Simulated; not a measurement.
# ZrNH2F3 at 4 levels of theory: results, times and hardware

ZrNH2F3 has 7 atoms, and is taken here with a charge of +1 and with spin multiplicity 2. A run at the CCSD(T)/def2-mTZVPP level (139 basis functions) finished in 9.0 s, on one NVIDIA H100 GPU and 2 threads of an AMD EPYC 7R13 (Zen 3).

Neighbour distances: Zr–F 1.91 to 1.92 Å, Zr–N 2.02 Å, N–H 1.02 Å. Single points, run with an electronic-structure code. Settings: def2-TZVP (176 functions); unrestricted; no search from other starts; core potential; started from an earlier run. Each run used 4 threads of an Arm Neoverse V1.
- PBE-D4: 3.1 s; energy −402.29572 hartree
- r²SCAN-D4: 7.5 s; energy −402.50047 hartree
- PBE0-D4: 3.8 s; energy −402.25640 hartree

No ratio to PBE-D4 is drawn for r²SCAN-D4 or PBE0-D4, because of a start from an earlier run.

Another geometry was used too. Neighbour distances: Zr–F 1.80 to 2.10 Å, Zr–N 1.80 Å, N–H 1.02 Å. No bond of normal length joins ZrNHF3 and H, which come within 1.29 Å. The geometry need not be a minimum. Single point, computed with an electronic-structure code. Settings: def2-mTZVPP (139 functions); unrestricted; core potential. CCSD(T) (no frozen orbitals) took 9.0 s on one NVIDIA H100 GPU and 2 threads of an AMD EPYC 7R13 (Zen 3). Result: energy −401.60631 hartree, correlation energy −1.17631 hartree.

The CCSD(T)/def2-mTZVPP run was launched with `dft run in.yaml --threads 2 --pin off --events-out ev --progress --plain --max-ram 32768MiB --backend cuda --devices 0, --max-vram 18GiB`.

Times are wall-clock times, each measured once on a shared host, where other jobs can slow it. Other jobs may have used the GPU too. The times of the program are those of a development build of December 2026. Unless noted, its times include a search for a lower state from other starts. The results hold for the settings shown, and need not be converged.
